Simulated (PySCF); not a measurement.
# The cost of calculations on C2H2ClF3

C2H2ClF3 (SMILES FC(F)(F)CCl) has 8 atoms, and is taken here as neutral and with spin multiplicity 1. An NMR calculation at the B3LYP/pcSseg-2 level (251 basis functions) finished in 36 s in PySCF, on 1 thread of an Intel Xeon Platinum 8175M (Skylake).

Neighbour distances: C–Cl 1.77 Å, C–F 1.33 to 1.34 Å, C–C 1.51 Å, C–H 1.10 Å. NMR calculations, run with PySCF 2.14.0 (with in-house routines). Settings: pcSseg-2 (251 functions); density fitting. Hardware for each run: 1 thread of an Intel Xeon Platinum 8175M (Skylake).

| Method | Mean C shielding (ppm) | Mean H shielding (ppm) | HOMO–LUMO gap (eV) | Wall time |
| --- | --- | --- | --- | --- |
| KT2 | 91.6 | 27.45 | 6.75 | 53 s |
| KT3 | 91.5 | 27.64 | 6.78 | 65 s |
| B3LYP | 86.9 | 27.71 | 8.70 | 36 s |
| PBE0 | 93.5 | 27.62 | 9.27 | 32 s |
| mPW1PW91 | 92.7 | 27.67 | 9.28 | 33 s |

With matching settings and hardware, PBE0 took about 0.61 times as long as KT2. A ratio under one can come from fewer iterations or a quieter host.

Times are wall-clock times, each measured once on a host shared with other jobs, which makes it rough. Results belong to these settings; their convergence is not shown here.
